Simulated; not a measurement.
# The cost of calculations on SnGeNH6Cl

SnGeNH6Cl (SMILES [NH2][GeH2][SnH2][Cl]) has 10 atoms, and is taken here as neutral and with spin multiplicity 1. A run at the r²SCAN-D4/def2-SVP level (120 basis functions) finished in 1.7 s, on 2 threads of an Intel Xeon 6975P-C (Granite Rapids).

Neighbour distances include: Sn–Ge 2.63 Å, Sn–Cl 2.31 Å, Ge–N 1.80 Å, Sn–H 1.74 Å. Single points, run with an electronic-structure code. Each one ran with 2 threads of an Intel Xeon 6975P-C (Granite Rapids).

| Method | Basis | Energy (hartree) | HOMO–LUMO gap (eV) | Wall time | Notes |
| --- | --- | --- | --- | --- | --- |
| r²SCAN-D4 | def2-SVP (120 functions) | −2809.46499 | 4.60 | 1.7 s | no search from other starts; core potential |
| HF | STO-3G (65 functions) | −8526.99093 | – | 0.58 s |  |

No ratio is drawn from the two times, since the runs differ in settings.

The r²SCAN-D4/def2-SVP run was launched with `dft run input.yaml --threads 2 --pin off --max-ram 4350MiB --events-out events.jsonl --progress --plain --runs-dir runs`.

Each time is the wall time of a single run on a shared host, where other jobs can slow it. The program was a development build of December 2026, and later builds may differ in speed. Unless noted, its times include a search for a lower state from other starts. Results belong to these settings; their convergence is not shown here.
